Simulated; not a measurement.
The cost of calculations on W11S24

The system is a supercell of composition W11S24 with a charge of −3 per cell. A run at the r²SCAN level (35 atoms, 4×3×2 k mesh) needed 8.3 min, on 4 threads of an Intel Xeon Platinum 8488C (Sapphire Rapids).

Starting cell: 35 atoms, edges of 6.360, 9.540 and 12.500 Å, angles of 90°, 90° and 120°, 18.77 Å³ per atom. Relaxation of the atoms, run with an electronic-structure code. Further output: populations, fields on a grid and field gradients. Settings: plane waves to 420 eV with PAW; a 4×3×2 k mesh; spin-polarised. PBE took 16 min on 4 threads of an Intel Xeon Platinum 8488C (Sapphire Rapids). Result: no gap, net moment 0.18 μB.

Cell: 35 atoms, edges of 6.360, 9.540 and 12.500 Å, angles of 90°, 90° and 120°, 18.77 Å³ per atom. Its atoms' positions may differ from those above. Single point with forces, stress, populations and field gradients, computed with an electronic-structure code. Settings: plane waves to 500 eV with PAW; a 4×3×2 k mesh; spin-polarised. r²SCAN took 8.3 min on 4 threads of an Intel Xeon Platinum 8488C (Sapphire Rapids). Result: no gap, largest force 0.307 eV/Å, net moment 0.26 μB.

The r²SCAN run was launched with:
    dft run input.yaml --threads 4 --pin off --max-ram 10240MiB --backend cpu --events-out ev --progress --plain --runs-dir out

Times are wall-clock times, each measured once on a host shared with other jobs, which makes it rough. The program was a development build of December 2026, and later builds may differ in speed. With spin, its times can include a search for a lower state. Some runs may not have reached the lowest state. The results hold for the settings shown, and need not be converged.
